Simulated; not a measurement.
Si2H4Se2 at 10 levels of theory: results, times and hardware

Si2H4Se2 has 8 atoms, and is taken here as neutral and with spin multiplicity 1. A run at the CCSD(T)/def2-TZVP level (194 basis functions) needed 21 s, on 4 threads of an Arm Neoverse N1, building on an earlier run.

Neighbour distances: Si–Se 2.29 Å, Si–H 1.49 Å. Single points, run with an electronic-structure code. Settings: def2-TZVP (194 functions); no search from other starts; started from an earlier run. Each run used 4 threads of an Arm Neoverse N1.

Method     Energy (hartree)  Correlation energy (hartree)  HOMO–LUMO gap (eV)  Wall time  Notes
LDA        −5375.44264       –                             3.97                2.1 s
PBE-D4     −5383.60941       –                             4.09                3.7 s
B97M-V     −5383.59704       –                             4.64                17 s
r²SCAN-D4  −5384.55257       –                             4.63                8.0 s
HF         −5380.01339       –                             11.60               6.0 s
HSE06-D4   −5383.81644       –                             5.26                7.5 s
PBE0-D4    −5383.82392       –                             6.02                7.0 s
ωB97M-V    −5384.30699       –                             9.91                19 s
RPA@PBE    −5381.17291       −1.22820                      –                   7.5 s      28 frozen orbitals
CCSD(T)    −5380.84420       −0.83076                      –                   21 s       28 frozen orbitals

No ratio to PBE-D4 is drawn for the higher levels, because of a start from an earlier run.

The CCSD(T) run was launched with:
    dft run in.yaml --threads 4 --pin off --events-out ev --progress --plain --max-ram 3916MiB

Times are wall-clock times, each measured once on a host shared with other jobs, which makes it rough. The program was a development build of December 2026, and later builds may differ in speed. The results hold for the settings shown, and need not be converged.
